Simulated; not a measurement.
# The cost of calculations on Tl3Sn

The system is a crystal of composition Tl3Sn. A relaxation of cell and atoms at the r²SCAN level (8 atoms, 4×4×4 k mesh) finished in 3.3 min, on 2 threads of a virtual AMD Turin (Zen 5). Every run below took under five minutes.

Starting cell: 8 atoms, space group Pmmn, edges of 4.478, 5.750 and 5.031 Å, angles of 90°, 16.19 Å³ per atom. Relaxation of cell and atoms, computed with an electronic-structure code. Settings: plane waves to 500 eV with PAW; a 4×4×4 k mesh; no spin polarisation. r²SCAN took 3.3 min on 2 threads of a virtual AMD Turin (Zen 5). Result: relaxed volume 29.83 Å³/atom, no gap.

Starting cell: 8 atoms, space group Pmmn, edges of 4.444, 5.710 and 5.032 Å, angles of 90°, 15.96 Å³ per atom. Relaxation of cell and atoms, computed with an electronic-structure code. Settings: plane waves to 420 eV with PAW; a 4×4×4 k mesh; no spin polarisation. PBEsol took 46 s on 2 threads of an Intel Xeon 6975P-C (Granite Rapids). Result: relaxed volume 28.17 Å³/atom, no gap.

The r²SCAN run was launched with `dft run input.yaml --threads 2 --pin off --max-ram 5120MiB --backend cpu --events-out ev --progress --plain --runs-dir out`.

Each time is the wall time of a single run on a shared host, where other jobs can slow it. The program was a development build of December 2026, and later builds may differ in speed. Results belong to these settings; their convergence is not shown here.
